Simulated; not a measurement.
# LiAg2Zn at 2 levels of theory: results, times and hardware

The system is a crystal of composition LiAg2Zn. A relaxation of cell and atoms at the r²SCAN level (4 atoms, 12×12×12 k mesh) took 38 s, on 1 thread of an Intel Xeon 6975P-C (Granite Rapids). Every run below took under a minute.

Starting cell: 4 atoms, space group Fm-3m, edges of 4.486 Å, angles of 60°, 15.96 Å³ per atom. Relaxations of cell and atoms, computed with an electronic-structure code. Settings: a 12×12×12 k mesh; no spin polarisation. Each one ran with 1 thread of an Intel Xeon 6975P-C (Granite Rapids).

| Method | Basis | Relaxed volume (Å³/atom) | Gap (eV) | Wall time |
| --- | --- | --- | --- | --- |
| PBE | PAW, 420 eV | 15.87 | none | 11 s |
| r²SCAN | PAW, 500 eV | 15.32 | none | 38 s |

No cost ratio is given, since the runs differ in settings.

The r²SCAN run was launched with `dft run input.yaml --threads 1 --pin off --max-ram 2560MiB --backend cpu --events-out ev --progress --plain --runs-dir out`.

Times are wall-clock times, each measured once on a shared host, where other jobs can slow it. The times of the program are those of a development build of December 2026. Results belong to these settings; their convergence is not shown here.
